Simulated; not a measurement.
Timings for CH5BN: PBE, CCSD(T) and more

CH5BN (SMILES [BH]CN) has 8 atoms, and is taken here as neutral and with spin multiplicity 2. A run at the CCSD(T)/def2-TZVPP level (163 basis functions) took 2.0 min, on 2 threads of an Arm Neoverse N1. Every run below took under five minutes.

Neighbour distances include: C–N 1.45 Å, B–C 1.53 Å, N–H 1.01 Å, C–H 1.10 to 1.12 Å. Single points, computed with an electronic-structure code. Settings: def2-TZVPP (163 functions); unrestricted. Each run used 2 threads of an Arm Neoverse N1.

Method     Energy (hartree)  Correlation energy (hartree)  Wall time  Notes
PBE-D4     −120.48944        –                             3.6 s
r²SCAN-D4  −120.58233        –                             9.0 s
B3LYP-D4   −120.67267        –                             4.9 s
PBE0-D4    −120.50782        –                             4.9 s
ωB97M-V    −120.58835        –                             16 s
CCSD(T)    −120.38610        −0.51570                      2.0 min    3 frozen orbitals

No ratio to PBE-D4 is drawn for the higher levels, because of different settings or searches for a lower state.

The CCSD(T) run was launched with:
    dft run in.yaml --threads 2 --pin off --events-out ev --progress --plain --max-ram 4352MiB

Times are wall-clock times, each measured once on a shared host, where other jobs can slow it. The program was a development build of December 2026, and later builds may differ in speed. Unless noted, its times include a search for a lower state from other starts. Results belong to these settings; their convergence is not shown here.
